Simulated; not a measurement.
# Timings for CH8OSiSn: PBE, CCSD(T) and more

CH8OSiSn (SMILES O[SiH2][CH2][SnH3]) has 12 atoms, and is taken here as neutral and with spin multiplicity 1. A run at the CCSD(T)/def2-TZVPP level (266 basis functions) finished in 2.2 min, on 4 threads of an Intel Xeon Platinum 8488C (Sapphire Rapids). Every run below took under five minutes.

Neighbour distances include: Sn–C 2.15 Å, Si–O 1.65 Å, Si–C 1.86 Å, Sn–H 1.71 to 1.72 Å. Single points, computed with an electronic-structure code. Settings: core potential. Hardware for each run: 4 threads of an Intel Xeon Platinum 8488C (Sapphire Rapids).

| Method | Basis | Energy (hartree) | Correlation energy (hartree) | HOMO–LUMO gap (eV) | Dipole (D) | Wall time | Notes |
| --- | --- | --- | --- | --- | --- | --- | --- |
| PBE-D4 | def2-TZVPP (266 functions) | −621.72381 | – | 6.19 | 1.40 | 2.0 s | also forces |
| r²SCAN-D4 | def2-TZVPP (266 functions) | −622.01362 | – | 6.89 | 1.44 | 3.3 s | also forces |
| PBE0-D4 | def2-TZVPP (266 functions) | −621.77697 | – | 8.28 | – | 2.5 s |  |
| ωB97M-V | def2-TZVPP (266 functions) | −621.89093 | – | 11.76 | 1.50 | 8.0 s | also forces |
| ωB97X-V | def2-TZVPP (266 functions) | −621.92373 | – | 12.30 | – | 6.0 s |  |
| B2PLYP | def2-TZVPP (266 functions) | −621.59830 | – | – | – | 4.8 s | 11 frozen orbitals |
| MP2 | def2-QZVPP (506 functions) | −620.91971 | −1.13897 | – | – | 19 s | 11 frozen orbitals |
| CCSD(T) | def2-TZVPP (266 functions) | −620.71867 | −0.95488 | – | – | 2.2 min | 11 frozen orbitals |

At the same numerical settings on the same kind of machine, r²SCAN-D4/def2-TZVPP took about 1.6 times as long as PBE-D4/def2-TZVPP, and ωB97M-V/def2-TZVPP about 3.9 times. No ratio to PBE-D4/def2-TZVPP is drawn for the other higher levels, since the runs differ in settings.

The CCSD(T)/def2-TZVPP run was launched with `dft run in.yaml --threads 4 --pin off --events-out ev --progress --plain --max-ram 10444MiB`.

Each time is the wall time of a single run on a host shared with other jobs, which makes it rough. The times of the program are those of a development build of December 2026. Unless noted, its times include a search for a lower state from other starts. Results belong to these settings; their convergence is not shown here.
